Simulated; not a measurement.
C3H8BO3: results and run times by method

C3H8BO3 has 15 atoms, and is taken here as neutral and with spin multiplicity 2. A run at the CCSD(T)/def2-SVP level (138 basis functions) needed 61 s, on 8 threads of an Arm Neoverse V2.

Neighbour distances: C–O 1.35 to 1.40 Å, B–O 1.36 to 1.37 Å, C–H 1.09 to 1.10 Å. Single points, computed with an electronic-structure code. Settings: def2-SVP (138 functions); unrestricted. Each run used 8 threads of an Arm Neoverse V2.

Method   Energy (hartree)  Correlation energy (hartree)  Wall time  Notes
BLYP     −369.32070        –                             1.3 s
PBE      −368.99811        –                             1.2 s
r²SCAN   −369.24115        –                             2.7 s
HF       −367.34843        –                             0.66 s
B3LYP    −369.45306        –                             1.7 s
PBE0-D4  −369.03637        –                             1.7 s
ωB97M-V  −369.29548        –                             6.0 s
B2PLYP   −369.07993        –                             2.1 s      7 frozen orbitals
MP2      −368.36800        −1.01958                      0.99 s     7 frozen orbitals
RPA@PBE  −368.91178        −1.62890                      2.1 s      7 frozen orbitals
CCSD(T)  −368.45830        −1.10987                      61 s       7 frozen orbitals

No ratio to PBE is drawn for the higher levels, because of different settings or searches for a lower state. MP2 gives 92 % of the correlation energy of CCSD(T).

The CCSD(T) run was launched with:
    dft run in.yaml --threads 8 --pin off --max-ram 17400MiB --events-out events.jsonl --progress --plain --runs-dir runs

Times are wall-clock times, each measured once on a shared host, where other jobs can slow it. The program was a development build of December 2026, and later builds may differ in speed. Unless noted, its times include a search for a lower state from other starts. Results belong to these settings; their convergence is not shown here.
